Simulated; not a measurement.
# The cost of calculations on La3MnGaSe7

The system is a periodic cell of composition La3MnGaSe7. A run at the r²SCAN level (24 atoms, 3×3×5 k mesh) needed 2.0 min, on 6 threads of an Intel Xeon Platinum 8259CL (Cascade Lake).

Cell: 24 atoms, space group P6_3, edges of 10.589, 10.589 and 6.346 Å, angles of 90°, 90° and 120°, 25.68 Å³ per atom. Single points with forces and stress, computed with an electronic-structure code. Settings: a 3×3×5 k mesh; no spin polarisation. Hardware for each run: 6 threads of an Intel Xeon Platinum 8259CL (Cascade Lake).

| Method | Basis | Gap (eV) | Pressure (GPa) | Largest force (eV/Å) | Wall time |
| --- | --- | --- | --- | --- | --- |
| PBE | PAW (an earlier set), 420 eV | 0.08 | −1.6 | 1.229 | 82 s |
| r²SCAN | PAW (an earlier set), 500 eV | 0.23 | −2.1 | 1.187 | 2.0 min |

No cost ratio is given, since the runs differ in settings. The forces show that the atoms are well away from equilibrium.

The r²SCAN run was launched with `dft run input.yaml --threads 6 --pin off --max-ram 14336MiB --backend cpu --events-out ev --progress --plain --runs-dir out`.

Each time is the wall time of a single run on a host shared with other jobs, which makes it rough. The times of the program are those of a development build of December 2026. Gaps are read on the k mesh, which can miss the band edges. The results hold for the settings shown, and need not be converged.
